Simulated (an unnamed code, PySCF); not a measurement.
# Timings for C4H9N: r²SCAN and more

C4H9N (SMILES CC1(C)CN1) has 14 atoms, and is taken here as neutral and with spin multiplicity 1.

Neighbour distances: C–N 1.45 Å, C–C 1.48 to 1.51 Å, N–H 1.01 Å, C–H 1.08 to 1.09 Å. Single points, run with the unnamed code. Each run used 4 threads of an Arm Neoverse V1.

| Method | Basis | Energy (hartree) | Wall time | Notes |
| --- | --- | --- | --- | --- |
| r²SCAN-D4 | def2-SVP (115 functions) | −212.26966 | 1.2 s | no search from other starts |
| HF | STO-3G (34 functions) | −208.56496 | 0.12 s |  |

No cost ratio is given, since the runs differ in settings.

Another geometry was used too. Neighbour distances: C–N 1.46 Å, C–C 1.48 to 1.51 Å, N–H 1.02 Å, C–H 1.10 Å. NMR calculation, computed with PySCF 2.14.0 (with in-house routines). Settings: pcSseg-1 (130 functions); density fitting; PBE0. Result: mean C shielding 155.5 ppm, mean H shielding 30.33 ppm, HOMO–LUMO gap 8.23 eV.

The r²SCAN-D4/def2-SVP run was launched with `dft run input.yaml --threads 4 --pin off --max-ram 8700MiB --events-out events.jsonl --progress --plain --runs-dir runs`.

Times are wall-clock times, each measured once on a shared host, where other jobs can slow it. The unnamed code was a development build of December 2026, and later builds may differ in speed. Unless noted, its times include a search for a lower state from other starts. The results hold for the settings shown, and need not be converged.
